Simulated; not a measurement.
# BSiN2H4 at 2 levels of theory: results, times and hardware

BSiN2H4 has 8 atoms, and is taken here with a charge of +1 and with spin multiplicity 3, which need not be its ground state. A run at the PBE0/def2-TZVPD level (190 basis functions) finished in 2.0 s, on 2 threads of an AMD EPYC 9R45 (Zen 5). Every run below took under ten seconds.

Neighbour distances include: Si–N 1.75 to 2.00 Å, B–Si 2.41 Å, B–N 1.41 to 1.54 Å, N–H 1.02 to 1.03 Å. Single point, run with an electronic-structure code. Settings: def2-TZVPD (190 functions); unrestricted. PBE0 took 2.0 s on 2 threads of an AMD EPYC 9R45 (Zen 5). Result: energy −425.74664 hartree.

Another geometry was used too. Neighbour distances include: Si–N 1.76 to 1.99 Å, B–Si 2.43 Å, B–N 1.39 to 1.53 Å, N–H 1.01 to 1.02 Å. Single point, run with an electronic-structure code. Settings: def2-SVP (80 functions); unrestricted; no search from other starts. r²SCAN-D4 took 0.82 s on 2 threads of an AMD EPYC 9R45 (Zen 5). Result: energy −425.67269 hartree.

The PBE0/def2-TZVPD run was launched with `dft run input.yaml --threads 2 --pin off --max-ram 4350MiB --events-out events.jsonl --progress --plain --runs-dir runs`.

Each time is the wall time of a single run on a shared host, where other jobs can slow it. The times of the program are those of a development build of December 2026. Unless noted, its times include a search for a lower state from other starts. Results belong to these settings; their convergence is not shown here.
